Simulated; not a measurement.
# Timings for CoP2: PBE and r²SCAN

The system is a crystal of composition CoP2. A run at the r²SCAN level (12 atoms, 8×6×6 k mesh) took 6.6 min, on 1 thread of an Intel Xeon 6975P-C (Granite Rapids). Every run below took under ten minutes.

Cell: 12 atoms, space group P2_12_12, edges of 4.752, 5.552 and 5.973 Å, angles of 90°, 13.13 Å³ per atom. Single points with forces and stress, computed with an electronic-structure code. Settings: no spin polarisation. Each run used 1 thread of an Intel Xeon 6975P-C (Granite Rapids).
- PBE (plane waves to 420 eV with PAW; 6×4×4 mesh): 20 s; no gap, pressure 0.0 GPa, largest force 0.048 eV/Å
- r²SCAN (plane waves to 500 eV with PAW; 8×6×6 mesh; also bands on a path, DOS, populations and fields on a grid): 6.6 min; no gap, pressure −2.3 GPa, largest force 0.161 eV/Å

No ratio is drawn from the two times, since the runs differ in settings.

The r²SCAN run was launched with `dft run input.yaml --threads 1 --pin off --max-ram 2560MiB --backend cpu --events-out ev --progress --plain --runs-dir out`.

Each time is the wall time of a single run on a shared host, where other jobs can slow it. The program was a development build of December 2026, and later builds may differ in speed. Results belong to these settings; their convergence is not shown here.
